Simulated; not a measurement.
The cost of calculations on Mn2S

Mn2S has 3 atoms, and is taken here as neutral and with spin multiplicity 1. A run at the PBE0-D4/def2-TZVP level (127 basis functions) needed 15 s, on 4 threads of an Arm Neoverse V2. Every run below took under a minute.

Neighbour distances: Mn–Mn 2.62 Å, Mn–S 2.11 to 2.25 Å. Single points, computed with an electronic-structure code. Settings: def2-TZVP (127 functions). Each run used 4 threads of an Arm Neoverse V2.

Method     Energy (hartree)  HOMO–LUMO gap (eV)  Wall time  Notes
PBE-D4     −2699.44104       –                   1.8 s      no search from other starts; started from an earlier run
r²SCAN-D4  −2699.92263       0.62                8.5 s      no search from other starts; started from an earlier run
PBE0-D4    −2699.38268       3.01                15 s

No ratio to PBE-D4 is drawn for r²SCAN-D4 or PBE0-D4, because of different settings or a start from an earlier run.

The PBE0-D4 run was launched with:
    dft run in.yaml --threads 4 --pin off --events-out ev --progress --plain --max-ram 3916MiB

Times are wall-clock times, each measured once on a shared host, where other jobs can slow it. The program was a development build of December 2026, and later builds may differ in speed. Unless noted, its times include a search for a lower state from other starts. Results belong to these settings; their convergence is not shown here.
